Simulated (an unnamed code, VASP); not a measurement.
Timings for Mg16O15Cl: PBE, HSE06 and more

The system is a supercell of composition Mg16O15Cl with a charge of +1 per cell. A run at the HSE06 level (32 atoms, 1×1×1 shifted k mesh) needed 5.9 s in the unnamed code, on one NVIDIA H100 GPU and 2 threads of an AMD EPYC 7R13 (Zen 3), building on an earlier run.

Cell: 32 atoms, edges of 7.369 Å, angles of 109.5°, 9.63 Å³ per atom. Single points with forces, run with the unnamed code. Settings: a 1×1×1 shifted k mesh; no spin polarisation. Each one ran with one NVIDIA H100 GPU and 2 threads of an AMD EPYC 7R13 (Zen 3).

Method  Basis                         Gap (eV)  Largest force (eV/Å)  Wall time  Notes
PBE     PAW (an earlier set), 550 eV  7.06      0.003                 1.8 s
r²SCAN  PAW (an earlier set), 500 eV  7.95      0.031                 1.9 s
HSE06   PAW (an earlier set), 420 eV  8.90      0.079                 5.9 s      started from an earlier run; also populations and analysis of states

No ratio to PBE is drawn for r²SCAN or HSE06, since the runs differ in settings.

The cell is the same as above. Single points with forces, stress and fields on a grid, run with VASP 6.6.1. Settings: a 1×1×1 shifted k mesh; no spin polarisation; symmetry off. Each one ran with 1 MPI rank on an AMD EPYC (Zen 5).

Method  Basis                    Largest force (eV/Å)  Notes
PBE     PAW (Cl, Mg, O), 520 eV  0.015
r²SCAN  PAW (Cl, Mg, O), 580 eV  0.053
HSE06   PAW (Cl, Mg, O), 520 eV  0.085                 PRECFOCK = Fast

Each step of the HSE06 (VASP) run was launched with:
    mpirun -np 1 vasp_std > vasp.out

Each time is the wall time of a single run on a host shared with other jobs, which makes it rough. Other jobs may have used the GPU too. The times of the unnamed code are those of a development build of December 2026. Gaps lie between the cell's highest filled and lowest empty level on the k mesh. The 1×1×1 mesh is coarse, and a denser one would cost more. Results belong to these settings; their convergence is not shown here.
